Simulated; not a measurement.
# Timings for CH7AlO2Si: PBE, CCSD(T) and more

CH7AlO2Si has 12 atoms, and is taken here as neutral and with spin multiplicity 1. A run at the CCSD(T)/def2-TZVPP level (275 basis functions) needed 3.4 min, on 4 threads of an Arm Neoverse V2. Every run below took under five minutes.

Neighbour distances include: Si–O 1.63 to 1.66 Å, Al–O 1.93 Å, Al–C 1.95 Å, C–O 1.52 Å. Single points, run with an electronic-structure code. Each one ran with 4 threads of an Arm Neoverse V2.

| Method | Basis | Energy (hartree) | Correlation energy (hartree) | HOMO–LUMO gap (eV) | Dipole (D) | Wall time | Notes |
| --- | --- | --- | --- | --- | --- | --- | --- |
| PBE-D4 | def2-TZVPP (275 functions) | −724.34251 | – | 5.30 | 3.30 | 2.8 s | also forces |
| r²SCAN-D4 | def2-TZVPP (275 functions) | −724.69986 | – | 5.96 | 3.34 | 6.0 s | also forces |
| B3LYP-D4 | def2-TZVPP (275 functions) | −724.91790 | – | 6.98 | 3.28 | 6.0 s | also forces |
| PBE0-D4 | def2-TZVPP (275 functions) | −724.40387 | – | 7.40 | – | 3.5 s |  |
| ωB97X-V | def2-TZVPP (275 functions) | −724.70465 | – | 11.71 | – | 9.0 s |  |
| B2PLYP | def2-TZVPP (275 functions) | −724.47982 | – | – | – | 6.5 s | 13 frozen orbitals |
| MP2 | def2-QZVPP (521 functions) | −723.64330 | −0.92014 | – | – | 26 s | 13 frozen orbitals |
| CCSD(T) | def2-TZVPP (275 functions) | −723.62682 | −0.93026 | – | – | 3.4 min | 13 frozen orbitals |

At the same numerical settings on the same kind of machine, r²SCAN-D4/def2-TZVPP took about 2.2 times as long as PBE-D4/def2-TZVPP, and B3LYP-D4/def2-TZVPP about 2.2 times. No ratio to PBE-D4/def2-TZVPP is drawn for the other higher levels, since the runs differ in settings.

The CCSD(T)/def2-TZVPP run was launched with `dft run in.yaml --threads 4 --pin off --events-out ev --progress --plain --max-ram 10444MiB`.

Times are wall-clock times, each measured once on a host shared with other jobs, which makes it rough. The times of the program are those of a development build of December 2026. Unless noted, its times include a search for a lower state from other starts. Results belong to these settings; their convergence is not shown here.
